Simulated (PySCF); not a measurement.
The cost of calculations on C6H10F2

C6H10F2 (SMILES C=C(C)CCC(F)F) has 18 atoms, and is taken here as neutral and with spin multiplicity 1. An NMR calculation at the PBE0/pcSseg-1 level (186 basis functions) took 13 s in PySCF, on 1 thread of an AMD EPYC 9R45 (Zen 5). Every run below took under a minute.

Neighbour distances: C–F 1.36 Å, C–C 1.32 to 1.53 Å, C–H 1.08 to 1.10 Å. NMR calculations with field gradients, run with PySCF 2.14.0 (with in-house routines). Settings: density fitting. Each run used 1 thread of an AMD EPYC 9R45 (Zen 5).

Method  Basis                     Mean C shielding (ppm)  Mean H shielding (ppm)  HOMO–LUMO gap (eV)  Wall time  Notes
BLYP    STO-3G (50 functions)     166.1                   30.71                   5.20                3.2 s      continuum solvent, chloroform
PBE0    pcSseg-1 (186 functions)  105.3                   28.65                   7.65                13 s
WP04    6-31G (92 functions)      114.6                   30.23                   6.83                5.8 s

No ratio to BLYP/STO-3G is drawn for PBE0/pcSseg-1 or WP04/6-31G, since the runs differ in settings.

Each time is the wall time of a single run on a shared host, where other jobs can slow it. Results belong to these settings; their convergence is not shown here.
